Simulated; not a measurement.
# What PBE and CCSD(T) cost for C3H5BClF

C3H5BClF has 11 atoms, and is taken here as neutral and with spin multiplicity 1. A run at the CCSD(T)/def2-TZVPP level (267 basis functions) needed 4.4 min, on 4 threads of an Arm Neoverse V1. Every run below took under five minutes.

Neighbour distances include: C–Cl 1.87 Å, B–Cl 2.12 Å, C–F 1.34 Å, C–C 1.32 to 1.46 Å. Single points, computed with an electronic-structure code. Each one ran with 4 threads of an Arm Neoverse V1.

| Method | Basis | Energy (hartree) | Correlation energy (hartree) | HOMO–LUMO gap (eV) | Dipole (D) | Wall time | Notes |
| --- | --- | --- | --- | --- | --- | --- | --- |
| PBE-D4 | def2-TZVPP (267 functions) | −701.81103 | – | 4.29 | 2.34 | 2.9 s | also forces |
| r²SCAN-D4 | def2-TZVPP (267 functions) | −702.12608 | – | 4.71 | 2.40 | 6.0 s | also forces |
| PBE0-D4 | def2-TZVPP (267 functions) | −701.86437 | – | 6.47 | – | 3.5 s |  |
| ωB97M-V | def2-TZVPP (267 functions) | −702.16846 | – | 10.75 | 2.40 | 13 s | also forces |
| ωB97X-V | def2-TZVPP (267 functions) | −702.14120 | – | 10.98 | – | 9.0 s |  |
| B2PLYP | def2-TZVPP (267 functions) | −701.96508 | – | – | – | 7.0 s | 10 frozen orbitals |
| MP2 | def2-QZVPP (505 functions) | −701.32704 | −1.11064 | – | – | 29 s | 10 frozen orbitals |
| CCSD(T) | def2-TZVPP (267 functions) | −701.31513 | −1.12195 | – | – | 4.4 min | 10 frozen orbitals |

On like hardware and at like settings, r²SCAN-D4/def2-TZVPP took about 2.1 times as long as PBE-D4/def2-TZVPP, and ωB97M-V/def2-TZVPP about 4.5 times. No ratio to PBE-D4/def2-TZVPP is drawn for the other higher levels, since the runs differ in settings.

The CCSD(T)/def2-TZVPP run was launched with `dft run in.yaml --threads 4 --pin off --events-out ev --progress --plain --max-ram 10444MiB`.

Each time is the wall time of a single run on a shared host, where other jobs can slow it. The times of the program are those of a development build of December 2026. Unless noted, its times include a search for a lower state from other starts. The results hold for the settings shown, and need not be converged.
